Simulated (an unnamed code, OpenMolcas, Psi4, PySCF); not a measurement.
# How long does CCSD(T) take for NO2F?

NO2F (SMILES O=[N+]([O-])F) has 4 atoms, and is taken here as neutral and with spin multiplicity 1.

Neighbour distances: N–F 1.54 Å, N–O 1.15 Å. Single points, computed with the unnamed code. Settings: STO-3G (20 functions). Hardware for each run: 1 thread of an Arm Neoverse V1.

| Method | Energy (hartree) | Correlation energy (hartree) | Wall time | Notes |
| --- | --- | --- | --- | --- |
| PBE | −300.29236 | – | 1.0 s |  |
| revPBE | −300.52750 | – | 1.0 s |  |
| r²SCAN | −300.49690 | – | 2.4 s |  |
| HF | −299.20467 | – | 0.12 s |  |
| B3LYP | −300.53693 | – | 1.1 s |  |
| HSE06 | −300.29592 | – | 1.3 s |  |
| ωB97M-V | −300.57451 | – | 18 s |  |
| B2PLYP | −300.18920 | – | 1.7 s | 4 frozen orbitals |
| MP2 | −299.42309 | −0.21842 | 0.14 s | 4 frozen orbitals |
| RPA@PBE | −299.55314 | −0.39415 | 1.8 s | 4 frozen orbitals |
| CCSD(T) | −299.45991 | −0.25525 | 0.20 s | 4 frozen orbitals |
| CCSDT | −299.46147 | −0.25680 | 0.56 s | 4 frozen orbitals |
| CCSDT(Q) | −299.46238 | −0.25771 | 0.66 s | 4 frozen orbitals |
| CCSDTQ | −299.46240 | −0.25774 | 23 s | 4 frozen orbitals |
| full CI | −299.46237 | – | 15 s | 4 frozen orbitals |

With matching settings and hardware, r²SCAN took about 2.4 times as long as PBE, ωB97M-V about 18 times and full CI about 15 times. No ratio to PBE is drawn for some of the others, because of different settings, searches for a lower state or a very short run. CCSDTQ lies 2.49 millihartree below CCSD(T).

Another geometry was used too. Neighbour distances: N–F 1.52 Å, N–O 1.18 Å. Single points, run with PySCF 2.14.0. Settings: sfX2C. Hardware for each run: 1 thread of an Intel Xeon at 2.5 GHz (Skylake/Cascade Lake).

| Method | Basis | Energy (hartree) | HOMO–LUMO gap (eV) | Dipole (D) | Notes |
| --- | --- | --- | --- | --- | --- |
| LRC-wPBEh | def2-mTZVPP (96 functions) | −304.94208 | 11.34 | 0.77 | density fitting with cc-pvdz-jkfit |
| G₀W₀@SVWN-RPA | TZP-DKH (124 functions) | – | 12.49 | – |  |

The GW gap is that between quasiparticle levels.

Another geometry was used too. Neighbour distances: N–F 1.44 Å, N–O 1.17 Å. Single points, computed with Psi4 1.11. Settings: cc-pVTZ (120 functions).

| Method | Energy (hartree) | Correlation energy (hartree) | HOMO–LUMO gap (eV) | Dipole (D) | Hardware | Notes |
| --- | --- | --- | --- | --- | --- | --- |
| PBE | −304.73922 | – | 4.88 | 0.32 | 1 thread, Intel Xeon 6975P-C (Granite Rapids) |  |
| r²SCAN | −304.88737 | – | 5.44 | 0.33 | 1 thread, Intel Xeon 6975P-C (Granite Rapids) |  |
| HF | −303.53254 | – | 16.62 | 0.07 | 1 thread, Intel Xeon Platinum 8259CL (Cascade Lake) | also forces |
| HSE06 | −304.73302 | – | 7.09 | 0.29 | 1 thread, AMD EPYC 7R43 (Zen 3) |  |
| B2PLYP | −304.83000 | – | – | – | 1 thread, Intel Xeon Platinum 8259CL (Cascade Lake) | 4 frozen orbitals; density fitting for correlation |
| MP2 | −304.48222 | −0.94968 | – | – | 1 thread, Intel Xeon Platinum 8259CL (Cascade Lake) | 4 frozen orbitals |
| MP3 | −304.44901 | −0.91646 | – | – | 1 thread, Intel Xeon Platinum 8259CL (Cascade Lake) | 4 frozen orbitals |
| CCSD | −304.45990 | −0.92735 | – | – | 1 thread, AMD EPYC 7R43 (Zen 3) | 4 frozen orbitals |

MP2 gives 102 % of the correlation energy of CCSD.

The geometry is the same as just above. Single points, computed with OpenMolcas 26.06.

| Method | Basis | Energy (hartree) | Correlation energy (hartree) | HOMO–LUMO gap (eV) | Dipole (D) | Hardware | Notes |
| --- | --- | --- | --- | --- | --- | --- | --- |
| PBE | cc-pVTZ (120 functions) | −304.73922 | – | 4.88 | 0.32 | 1 thread, Arm Neoverse V2 | also forces |
| r²SCAN | cc-pVTZ (120 functions) | −304.88737 | – | 5.44 | 0.33 | 1 thread, Arm Neoverse V2 | also forces |
| HF | cc-pVTZ (120 functions) | −303.53254 | – | 16.62 | 0.07 | 1 thread, Arm Neoverse V2 | also forces |
| B3LYP | cc-pVTZ (120 functions) | −305.00865 | – | 7.27 | 0.29 | 1 thread, Arm Neoverse V2 | also forces |
| B2PLYP | cc-pVTZ (120 functions) | −304.82999 | – | – | – | 1 thread, Arm Neoverse V2 | 4 frozen orbitals |
| MP2 | cc-pVTZ (120 functions) | −304.48222 | −0.94968 | – | – | 1 thread, Arm Neoverse V2 | 4 frozen orbitals |
| CCSD(T) | ANO-XS-VDZP (56 functions) | −304.39014 | −0.75719 | – | – | 1 thread, Arm Neoverse V1 | 4 frozen orbitals; DKH2 |

The CCSD(T)/ANO-XS-VDZP run was launched with `pymolcas job.input > job.log`.

Each time is the wall time of a single run on a shared host, where other jobs can slow it. The unnamed code was a development build of December 2026, and later builds may differ in speed. Unless noted, its times include a search for a lower state from other starts. Results belong to these settings; their convergence is not shown here.
